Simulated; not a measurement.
# ScF3 at 3 levels of theory: results, times and hardware

ScF3 has 4 atoms, and is taken here with a charge of −1 and with spin multiplicity 2. A run at the PBE0-D4/def2-TZVPD level (168 basis functions) needed 4.0 s, on 4 threads of an Arm Neoverse V1, building on an earlier run.

Neighbour distances: Sc–F 1.84 Å. Single points, run with an electronic-structure code. Settings: def2-TZVPD (168 functions); unrestricted; no search from other starts; started from an earlier run. Hardware for each run: 4 threads of an Arm Neoverse V1.

| Method | Energy (hartree) | Wall time |
| --- | --- | --- |
| PBE-D4 | −1060.17316 | 2.8 s |
| r²SCAN-D4 | −1060.51605 | 7.0 s |
| PBE0-D4 | −1060.19055 | 4.0 s |

No ratio to PBE-D4 is drawn for r²SCAN-D4 or PBE0-D4, because of a start from an earlier run. The highest filled level lies above zero in at least one run, where the extra charge is then held only by the finite basis.

The PBE0-D4 run was launched with `dft run in.yaml --threads 4 --pin off --events-out ev --progress --plain --max-ram 3916MiB`.

Times are wall-clock times, each measured once on a shared host, where other jobs can slow it. The times of the program are those of a development build of December 2026. The results hold for the settings shown, and need not be converged.
